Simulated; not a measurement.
# Timings for C4H8N2Si: r²SCAN, CCSD(T) and more

C4H8N2Si (SMILES Cc1n[nH]cc1[SiH3]) has 15 atoms, and is taken here as neutral and with spin multiplicity 1. A run at the CCSD(T)/def2-SVP level (142 basis functions) finished in 14 s, on 2 threads of an Intel Xeon 6975P-C (Granite Rapids). Every run below took under a minute.

Neighbour distances include: Si–C 1.86 Å, N–N 1.33 Å, C–N 1.33 to 1.35 Å, C–C 1.39 to 1.49 Å. Single points, computed with an electronic-structure code. Each run used 2 threads of an Intel Xeon 6975P-C (Granite Rapids).
- MP2 (def2-TZVPP, 340 functions; 11 frozen orbitals): 9.6 s; energy −555.22847 hartree, correlation energy −1.18248 hartree
- CCSD(T) (def2-SVP, 142 functions; 11 frozen orbitals): 14 s; energy −554.70820 hartree, correlation energy −1.05962 hartree

No cost ratio is given, since the runs differ in settings.

Another geometry was used too. Neighbour distances include: Si–C 1.87 Å, N–N 1.34 Å, C–N 1.32 to 1.35 Å, C–C 1.38 to 1.49 Å. Single point, computed with an electronic-structure code. Settings: def2-SVP (142 functions); no search from other starts. r²SCAN-D4 took 1.6 s on 2 threads of an Intel Xeon 6975P-C (Granite Rapids). Result: energy −555.75396 hartree, HOMO–LUMO gap 5.81 eV.

The CCSD(T)/def2-SVP run was launched with `dft run input.yaml --threads 2 --pin off --max-ram 5220MiB --events-out events.jsonl --progress --plain --runs-dir runs`.

Each time is the wall time of a single run on a host shared with other jobs, which makes it rough. The program was a development build of December 2026, and later builds may differ in speed. Unless noted, its times include a search for a lower state from other starts. The results hold for the settings shown, and need not be converged.
